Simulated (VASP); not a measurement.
# Zn2Si3N3: results and run times by method

The system is a crystal of composition Zn2Si3N3. A run at the r²SCAN level (8 atoms, 6×6×10 k mesh) needed 8.3 min in VASP, with 1 MPI rank on an Intel Xeon. Every run below took under ten minutes.

Cell: 8 atoms, space group P-62m, edges of 6.503, 6.503 and 2.894 Å, angles of 90°, 90° and 120°, 13.25 Å³ per atom. Single points with forces and stress, run with VASP 6.6.1. Settings: a 6×6×10 k mesh; no spin polarisation.

| Method | Basis | Gap (eV) | Pressure (GPa) | Largest force (eV/Å) | Wall time | Hardware |
| --- | --- | --- | --- | --- | --- | --- |
| PBE | PAW (N, Si, Zn), 520 eV | none | 0.1 | 0.033 | 2.0 min | 1 MPI rank, AMD EPYC 7R13 (Zen 3) |
| r²SCAN | PAW (N, Si, Zn), 660 eV | none | −3.7 | 0.144 | 8.3 min | 1 MPI rank, Intel Xeon |

No cost ratio is given, since the runs differ in hardware and settings. The time of r²SCAN includes a first step with PBE, which took 2.6 min.

Each step of the r²SCAN run was launched with `mpirun -np 1 vasp_std > vasp.out`.

Each time is the wall time of a single run on a shared host, where other jobs can slow it. The results hold for the settings shown, and need not be converged.
